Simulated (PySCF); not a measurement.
The cost of calculations on C4H4F3N

C4H4F3N (SMILES [H]N=CC(=C)C(F)(F)F) has 12 atoms, and is taken here as neutral and with spin multiplicity 1. A TDDFT calculation at the PBE0/def2-SVPD level (201 basis functions) finished in 19 s in PySCF, on 1 thread of an Intel Xeon 6975P-C (Granite Rapids). Every run below took under a minute.

Neighbour distances include: C–F 1.34 to 1.35 Å, C–N 1.25 Å, C–C 1.33 to 1.51 Å, N–H 1.02 Å. TDDFT calculations with polarisability, computed with PySCF 2.14.0 (with in-house routines). Settings: def2-SVPD (201 functions); density fitting. Each run used 1 thread of an Intel Xeon 6975P-C (Granite Rapids).

Method  Lowest singlet excitation (eV)  HOMO–LUMO gap (eV)  Wall time  Notes
BP86    3.78                            3.56                14 s       3 singlets; continuum solvent, chloroform
PBE0    4.22                            5.86                19 s       6 singlets and 2 triplets

No cost ratio is given, since the runs differ in settings.

Each time is the wall time of a single run on a host shared with other jobs, which makes it rough. Results belong to these settings; their convergence is not shown here.
